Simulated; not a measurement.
# Timings for SnSiNHF2: HF and r²SCAN

SnSiNHF2 (SMILES F[SiH]=[N+]=[Sn-][F]) has 6 atoms, and is taken here as neutral and with spin multiplicity 1. A run at the r²SCAN-D4/def2-SVP level (91 basis functions) took 2.3 s, on 1 thread of an Intel Xeon Platinum 8259CL (Cascade Lake). Every run below took under ten seconds.

Neighbour distances include: Sn–F 2.09 Å, Sn–N 2.06 Å, Si–F 1.61 Å, Si–N 1.61 Å. Single points, run with an electronic-structure code. Each one ran with 1 thread of an Intel Xeon Platinum 8259CL (Cascade Lake).
- r²SCAN-D4 (def2-SVP, 91 functions; no search from other starts; core potential): 2.3 s; energy −758.55371 hartree, HOMO–LUMO gap 3.77 eV
- HF (STO-3G, 52 functions): 1.1 s; energy −6499.20658 hartree

No cost ratio is given, since the runs differ in settings.

The r²SCAN-D4/def2-SVP run was launched with `dft run input.yaml --threads 1 --pin off --max-ram 2610MiB --events-out events.jsonl --progress --plain --runs-dir runs`.

Times are wall-clock times, each measured once on a shared host, where other jobs can slow it. The times of the program are those of a development build of December 2026. Unless noted, its times include a search for a lower state from other starts. Results belong to these settings; their convergence is not shown here.
